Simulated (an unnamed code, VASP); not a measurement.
# Be2As3P: PBEsol and r²SCAN

The system is a crystal of composition Be2As3P. A relaxation of cell and atoms at the r²SCAN+rVV10 level (6 atoms, 6×6×4 k mesh) took 34 s in the unnamed code, on 2 threads of an Arm Neoverse V2.

Starting cell: 6 atoms, space group P-6m2, edges of 4.552, 4.552 and 5.173 Å, angles of 90°, 90° and 120°, 15.47 Å³ per atom. Relaxation of cell and atoms, computed with the unnamed code. Further output: fields on a grid. Settings: plane waves to 500 eV with PAW; a 6×6×4 k mesh; no spin polarisation. r²SCAN+rVV10 took 34 s on 2 threads of an Arm Neoverse V2. Result: relaxed volume 15.71 Å³/atom, no gap.

The cell is the same as at the start above. Single point with forces and stress, computed with VASP 6.6.1. Settings: plane waves to 600 eV with PAW (As, Be, P); a 6×6×4 k mesh; no spin polarisation; PBEsol. Result: no gap, pressure 0.4 GPa.

The r²SCAN+rVV10 run was launched with `dft run input.yaml --threads 2 --pin off --max-ram 2211MiB --backend cpu --events-out ev --progress --plain --runs-dir out`.

Times are wall-clock times, each measured once on a host shared with other jobs, which makes it rough. The unnamed code was a development build of December 2026, and later builds may differ in speed. The results hold for the settings shown, and need not be converged.
